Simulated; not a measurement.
CH8ClNSi2: results and run times by method

CH8ClNSi2 (SMILES C[SiH2][SiH](N)Cl) has 13 atoms, and is taken here as neutral and with spin multiplicity 1. A run at the CCSD(T)/def2-TZVPP level (300 basis functions) finished in 4.0 min, on 4 threads of an AMD EPYC 7B13 (Zen 3). Every run below took under five minutes.

Neighbour distances include: Si–Cl 2.09 Å, Si–Si 2.34 Å, Si–N 1.71 Å, Si–C 1.87 Å. Single points, run with an electronic-structure code. Hardware for each run: 4 threads of an AMD EPYC 7B13 (Zen 3).

Method      Basis                       Energy (hartree)  Correlation energy (hartree)  HOMO–LUMO gap (eV)  Dipole (D)  Wall time  Notes
BLYP-D4     def2-TZVPP (300 functions)  −1136.98647       –                             5.45                –           2.7 s
revPBE-D4   def2-TZVPP (300 functions)  −1136.81859       –                             5.49                –           2.5 s
B97M-V      def2-TZVPP (300 functions)  −1136.75353       –                             5.92                –           9.0 s
r²SCAN-D4   def2-TZVPP (300 functions)  −1136.88998       –                             6.06                1.24        5.5 s      also forces
HSE06-D4    def2-TZVPP (300 functions)  −1136.49851       –                             6.76                –           4.5 s
PBE0-D4     def2-TZVPP (300 functions)  −1136.52590       –                             7.53                –           6.5 s
r²SCANh-D4  def2-TZVPP (300 functions)  −1136.88210       –                             6.82                –           7.0 s
B2PLYP      def2-TZVPP (300 functions)  −1136.56813       –                             –                   –           7.0 s      17 frozen orbitals
MP2         def2-QZVPP (564 functions)  −1135.44551       −0.89592                      –                   –           29 s       17 frozen orbitals
RPA@PBE     def2-TZVPP (300 functions)  −1135.88522       −1.43567                      –                   –           6.5 s      17 frozen orbitals
CCSD(T)     def2-TZVPP (300 functions)  −1135.44682       −0.93285                      –                   –           4.0 min    17 frozen orbitals

On like hardware and at like settings, B2PLYP/def2-TZVPP took about 2.6 times as long as BLYP-D4/def2-TZVPP, RPA@PBE/def2-TZVPP about 2.5 times and CCSD(T)/def2-TZVPP about 89 times. No ratio to BLYP-D4/def2-TZVPP is drawn for r²SCAN-D4/def2-TZVPP or MP2/def2-QZVPP, since the runs differ in settings.

The CCSD(T)/def2-TZVPP run was launched with:
    dft run in.yaml --threads 4 --pin off --events-out ev --progress --plain --max-ram 10444MiB

Times are wall-clock times, each measured once on a shared host, where other jobs can slow it. The program was a development build of December 2026, and later builds may differ in speed. Unless noted, its times include a search for a lower state from other starts. The results hold for the settings shown, and need not be converged.
